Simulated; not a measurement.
# Timings for CCl2NSi: PBE, CCSD(T) and more

CCl2NSi has 5 atoms, and is taken here with a charge of +1 and with spin multiplicity 1. A run at the CCSD(T)/def2-SVP level (82 basis functions) needed 4.5 s, on 1 thread of an Arm Neoverse V2.

Neighbour distances: Si–Cl 1.96 Å, Si–C 1.79 Å, C–N 1.16 Å. Single points, run with an electronic-structure code. Settings: def2-SVP (82 functions). Each run used 1 thread of an Arm Neoverse V2.

| Method | Energy (hartree) | Correlation energy (hartree) | Wall time | Notes |
| --- | --- | --- | --- | --- |
| PBE | −1301.40092 | – | 1.8 s |  |
| SVWN5 | −1297.13124 | – | 1.0 s |  |
| r²SCAN | −1301.89102 | – | 4.5 s |  |
| HF | −1299.54935 | – | 0.77 s |  |
| B3LYP | −1302.06844 | – | 2.5 s |  |
| PBE0-D4 | −1301.49806 | – | 2.4 s |  |
| ωB97M-V | −1301.95305 | – | 12 s |  |
| B2PLYP | −1301.52987 | – | 4.2 s | 17 frozen orbitals |
| MP2 | −1300.16886 | −0.61951 | 1.4 s | 17 frozen orbitals |
| RPA@PBE | −1300.47007 | −0.96788 | 3.0 s | 17 frozen orbitals |
| CCSD(T) | −1300.22110 | −0.67175 | 4.5 s | 17 frozen orbitals |

At the same numerical settings on the same kind of machine, B2PLYP took about 2.4 times as long as PBE, MP2 about 0.76 times and RPA@PBE about 1.7 times. A ratio under one can come from fewer iterations or a quieter host. No ratio to PBE is drawn for CCSD(T), since the runs differ in settings. MP2 gives 92 % of the correlation energy of CCSD(T).

The CCSD(T) run was launched with `dft run job.yaml --threads 1 --pin off --max-ram 3480MiB --events-out events.jsonl --progress --plain --runs-dir runs`.

Each time is the wall time of a single run on a host shared with other jobs, which makes it rough. The times of the program are those of a development build of December 2026. Unless noted, its times include a search for a lower state from other starts. Results belong to these settings; their convergence is not shown here.
